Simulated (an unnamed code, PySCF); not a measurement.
What CCSD(T) cost for C5H7NO

C5H7NO (SMILES Cc1cc(C)on1) has 14 atoms, and is taken here as neutral and with spin multiplicity 1. A run at the CCSD(T)/def2-TZVPP level (315 basis functions) needed 20 s in the unnamed code, on one NVIDIA H100 GPU and 2 threads of an AMD EPYC 7R13 (Zen 3).

Neighbour distances include: N–O 1.38 Å, C–O 1.34 Å, C–N 1.30 Å, C–C 1.35 to 1.48 Å. Single points, computed with the unnamed code. Hardware for each run: one NVIDIA H100 GPU and 2 threads of an AMD EPYC 7R13 (Zen 3).

Method        Basis                       Energy (hartree)  Correlation energy (hartree)  HOMO–LUMO gap (eV)  Dipole (D)  Wall time  Notes
LDA           def2-TZVPP (315 functions)  −322.03738        –                             5.11                –           3.7 s
revPBE-D4     def2-TZVPP (315 functions)  −324.75562        –                             5.15                –           3.0 s
B97M-V        def2-TZVPP (315 functions)  −324.78668        –                             5.54                –           5.5 s
r²SCAN-D4     def2-TZVPP (315 functions)  −324.62966        –                             5.48                3.06        3.5 s      also forces
CAM-B3LYP-D4  def2-TZVPP (315 functions)  −324.65788        –                             9.66                –           3.8 s
HSE06-D4      def2-TZVPP (315 functions)  −324.42254        –                             6.43                –           5.5 s
PBE0-D4       def2-TZVPP (315 functions)  −324.44044        –                             7.21                –           4.2 s
PBE-QIDH      def2-TZVPP (315 functions)  −324.37707        –                             –                   –           5.5 s      7 frozen orbitals
MP2           def2-QZVPP (609 functions)  −324.14934        −1.33405                      –                   –           7.5 s      7 frozen orbitals
RPA@PBE       def2-TZVPP (315 functions)  −324.70453        −1.97398                      –                   –           4.7 s      7 frozen orbitals
CCSD(T)       def2-TZVPP (315 functions)  −324.14141        −1.34032                      –                   –           20 s       7 frozen orbitals

No ratio to LDA/def2-TZVPP is drawn for the higher levels, because of different settings or a GPU on a shared host.

Another geometry was used too. Neighbour distances include: N–O 1.36 Å, C–O 1.34 Å, C–N 1.31 Å, C–C 1.37 to 1.48 Å. The geometry need not be a minimum. Single points, run with PySCF 2.14.0. Settings: 6-31G* (112 functions).

Method   Energy (hartree)  Correlation energy (hartree)  HOMO–LUMO gap (eV)  Dipole (D)  Notes
PBE      −324.26853        –                             5.21                2.88
r²SCAN   −324.47679        –                             5.55                3.02
B3LYP    −324.66117        –                             6.86                3.01
B2PLYP   −324.31025        –                             –                   –           7 frozen orbitals
CCSD(T)  −323.71611        −1.05788                      –                   –           7 frozen orbitals

The CCSD(T)/def2-TZVPP run was launched with:
    dft run in.yaml --threads 2 --pin off --events-out ev --progress --plain --max-ram 20480MiB --backend cuda --devices 0, --max-vram 18GiB

Times are wall-clock times, each measured once on a host shared with other jobs, which makes it rough. Other jobs may have used the GPU too. The times of the unnamed code are those of a development build of December 2026. Unless noted, its times include a search for a lower state from other starts. Results belong to these settings; their convergence is not shown here.
